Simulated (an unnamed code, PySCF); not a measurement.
# C7H8: results and run times by method

C7H8 (SMILES C1=CC2(C=C1)CC2) has 15 atoms, and is taken here as neutral and with spin multiplicity 1. A run at the CCSD(T)/def2-TZVPP level (329 basis functions) took 10 s in the unnamed code, on one NVIDIA H100 GPU and 2 threads of an AMD EPYC 7R13 (Zen 3).

Neighbour distances: C–C 1.35 to 1.52 Å, C–H 1.08 Å. Single points, computed with the unnamed code. Hardware for each run: one NVIDIA H100 GPU and 2 threads of an AMD EPYC 7R13 (Zen 3).

| Method | Basis | Energy (hartree) | Correlation energy (hartree) | HOMO–LUMO gap (eV) | Dipole (D) | Wall time | Notes |
| --- | --- | --- | --- | --- | --- | --- | --- |
| LDA | def2-TZVPP (329 functions) | −269.06764 | – | 3.65 | – | 9.5 s |  |
| BLYP-D4 | def2-TZVPP (329 functions) | −271.48666 | – | 3.64 | – | 5.5 s |  |
| B97M-V | def2-TZVPP (329 functions) | −271.60918 | – | 3.99 | – | 5.0 s |  |
| r²SCAN-D4 | def2-TZVPP (329 functions) | −271.43116 | – | 3.97 | 1.20 | 5.5 s | also forces |
| CAM-B3LYP-D4 | def2-TZVPP (329 functions) | −271.44267 | – | 7.95 | – | 3.5 s |  |
| HSE06-D4 | def2-TZVPP (329 functions) | −271.25717 | – | 4.81 | – | 4.4 s |  |
| PBE0-D4 | def2-TZVPP (329 functions) | −271.27417 | – | 5.59 | – | 8.0 s |  |
| B2PLYP | def2-TZVPP (329 functions) | −271.34084 | – | – | – | 6.5 s | 7 frozen orbitals |
| MP2 | def2-QZVPP (639 functions) | −270.97240 | −1.20007 | – | – | 7.5 s | 7 frozen orbitals |
| RPA@PBE | def2-TZVPP (329 functions) | −271.51785 | −1.81778 | – | – | 6.0 s | 7 frozen orbitals |
| CCSD(T) | def2-TZVPP (329 functions) | −270.98549 | −1.22483 | – | – | 10 s | 7 frozen orbitals |

No ratio to LDA/def2-TZVPP is drawn for the higher levels, because of different settings or a GPU on a shared host. A busy host probably lengthened several of these runs.

Another geometry was used too. Neighbour distances: C–C 1.34 to 1.52 Å, C–H 1.07 to 1.08 Å. Single points, run with PySCF 2.14.0. Settings: 6-31G* (114 functions). Each run used 1 thread of an Intel Xeon at 2.7 GHz.

| Method | Energy (hartree) | Correlation energy (hartree) | HOMO–LUMO gap (eV) | Dipole (D) | Notes |
| --- | --- | --- | --- | --- | --- |
| PBE | −271.11807 | – | 3.71 | 1.12 |  |
| r²SCAN | −271.31535 | – | 4.00 | 1.13 |  |
| PBE0 | −271.16053 | – | 5.69 | 1.07 |  |
| B2PLYP | −271.15974 | – | – | – | 7 frozen orbitals |
| CCSD(T) | −270.63605 | −0.97493 | – | – | 7 frozen orbitals |

The CCSD(T)/def2-TZVPP run was launched with `dft run in.yaml --threads 2 --pin off --events-out ev --progress --plain --max-ram 32768MiB --backend cuda --devices 0, --max-vram 18GiB`.

Each time is the wall time of a single run on a host shared with other jobs, which makes it rough. Other jobs may have used the GPU too. The unnamed code was a development build of December 2026, and later builds may differ in speed. Unless noted, its times include a search for a lower state from other starts. Results belong to these settings; their convergence is not shown here.
